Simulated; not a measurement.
C6H10FNO2Zr: results and run times by method

C6H10FNO2Zr (SMILES C[O][Zr]1234([NH2])([OH])[CH]5[CH]1[CH]2[C]3(F)[CH]54) has 21 atoms, and is taken here as neutral and with spin multiplicity 1. A run at the CCSD(T)/def2-TZVPP level (506 basis functions) finished in 89 s, on one NVIDIA H100 GPU and 4 threads of an AMD EPYC 7R13 (Zen 3). Every run below took under five minutes.

Neighbour distances include: Zr–O 1.93 to 1.95 Å, Zr–N 2.05 Å, Zr–C 2.53 to 2.56 Å, C–F 1.33 Å. Single points, run with an electronic-structure code. Settings: core potential. Hardware for each run: one NVIDIA H100 GPU and 4 threads of an AMD EPYC 7R13 (Zen 3).

Method        Basis                       Energy (hartree)  Correlation energy (hartree)  HOMO–LUMO gap (eV)  Dipole (D)  Wall time  Notes
BLYP-D4       def2-TZVPP (506 functions)  −587.01154        –                             4.55                –           3.2 s
revPBE-D4     def2-TZVPP (506 functions)  −587.08363        –                             4.61                –           4.2 s
B97M-V        def2-TZVPP (506 functions)  −587.09892        –                             5.11                –           6.5 s
r²SCAN-D4     def2-TZVPP (506 functions)  −586.91593        –                             5.06                1.35        5.5 s      also forces
CAM-B3LYP-D4  def2-TZVPP (506 functions)  −586.91165        –                             8.87                –           2.7 s
HSE06-D4      def2-TZVPP (506 functions)  −586.53734        –                             6.01                –           5.5 s
PBE0-D4       def2-TZVPP (506 functions)  −586.56665        –                             6.78                –           4.4 s
B2PLYP        def2-TZVPP (506 functions)  −586.67826        –                             –                   –           7.0 s      10 frozen orbitals
MP2           def2-QZVPP (951 functions)  −586.07375        −2.48199                      –                   –           13 s       10 frozen orbitals
RPA@PBE       def2-TZVPP (506 functions)  −586.95286        −3.52364                      –                   –           11 s       10 frozen orbitals
CCSD(T)       def2-TZVPP (506 functions)  −585.98151        −2.41762                      –                   –           89 s       10 frozen orbitals

No ratio to BLYP-D4/def2-TZVPP is drawn for the higher levels, because of different settings or a GPU on a shared host.

The CCSD(T)/def2-TZVPP run was launched with:
    dft run in.yaml --threads 4 --pin off --events-out ev --progress --plain --max-ram 46080MiB --backend cuda --devices 0, --max-vram 37GiB

Each time is the wall time of a single run on a shared host, where other jobs can slow it. Other jobs may have used the GPU too. The program was a development build of December 2026, and later builds may differ in speed. Unless noted, its times include a search for a lower state from other starts. Results belong to these settings; their convergence is not shown here.
